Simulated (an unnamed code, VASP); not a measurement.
# What HSE06 cost for Ga16As5P11

The system is a periodic cell of composition Ga16As5P11. A run at the HSE06 level (96 atoms, 1×1×1 k mesh) finished in 85 s in the unnamed code, on one NVIDIA GB300 GPU and 8 threads of an Arm Neoverse V2.

Cell: 96 atoms, space group P1, edges of 11.629, 13.448 and 12.798 Å, angles of 90°, 20.85 Å³ per atom. Single point with forces, populations and analysis of states, run with the unnamed code. Settings: plane waves to 420 eV with PAW; a 1×1×1 k mesh; no spin polarisation. HSE06 took 85 s on one NVIDIA GB300 GPU and 8 threads of an Arm Neoverse V2. Result: gap 1.95 eV, largest force 0.085 eV/Å.

The cell is the same as above. Single point with forces and stress, run with VASP 6.6.1. Settings: plane waves to 520 eV with PAW (As, Ga_d, P); a 1×1×1 shifted k mesh; no spin polarisation; symmetry off. PBEsol result: gap 1.45 eV, pressure 0.0 GPa, largest force 0.047 eV/Å.

The HSE06 run was launched with `dft run in.yaml --threads 8 --pin off --max-ram 118750MiB --runs-dir r --events-out ev --progress --plain --backend cuda --devices 0,`.

Each time is the wall time of a single run on a host shared with other jobs, which makes it rough. Other jobs may have used the GPU too. The times of the unnamed code are those of a development build of December 2026. Gaps are read on the k mesh, which can miss the band edges. The results hold for the settings shown, and need not be converged.
